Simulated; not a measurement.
# ZnAl2Se4 at 4 levels of theory: results, times and hardware

The system is a crystal of composition ZnAl2Se4. A run at the HSE06 level (7 atoms, 2×4×2 k mesh) needed 79 s, on 4 threads of an Arm Neoverse V2. Every run below took under five minutes.

Cell: 7 atoms, space group Pm, edges of 6.441, 3.844 and 6.872 Å, angles of 90°, 90.3° and 90°, 24.31 Å³ per atom. Single points with forces, stress and bands on a path, computed with an electronic-structure code. Settings: no spin polarisation. Hardware for each run: 4 threads of an Arm Neoverse V2.

| Method | Basis | k mesh | Gap (eV) | Pressure (GPa) | Largest force (eV/Å) | Wall time |
| --- | --- | --- | --- | --- | --- | --- |
| PBE | PAW, 420 eV | 4×6×4 | 1.06 | 1.8 | 0.281 | 18 s |
| r²SCAN | PAW, 500 eV | 4×6×4 | 1.62 | 0.0 | 0.004 | 19 s |
| HSE06 | PAW, 420 eV | 2×4×2 | 2.08 | 0.4 | 0.106 | 79 s |
| PBE0 | PAW, 420 eV | 2×4×2 | 2.76 | 0.2 | 0.097 | 80 s |

No ratio to PBE is drawn for r²SCAN, HSE06 or PBE0, since the runs differ in settings.

Starting cell: 7 atoms, space group Pm, edges of 6.499, 3.875 and 6.948 Å, angles of 90°, 90.2° and 90°, 24.99 Å³ per atom. Relaxation of cell and atoms, computed with an electronic-structure code. Settings: plane waves to 500 eV with PAW; a 4×6×4 k mesh; no spin polarisation. r²SCAN took 63 s on 4 threads of an Arm Neoverse V2. Result: relaxed volume 24.31 Å³/atom, gap 1.62 eV.

The HSE06 run was launched with `dft run input.yaml --threads 4 --pin off --max-ram 5529MiB --backend cpu --events-out ev --progress --plain --runs-dir out`.

Times are wall-clock times, each measured once on a shared host, where other jobs can slow it. The program was a development build of December 2026, and later builds may differ in speed. Gaps are read on the k mesh, which can miss the band edges. The results hold for the settings shown, and need not be converged.
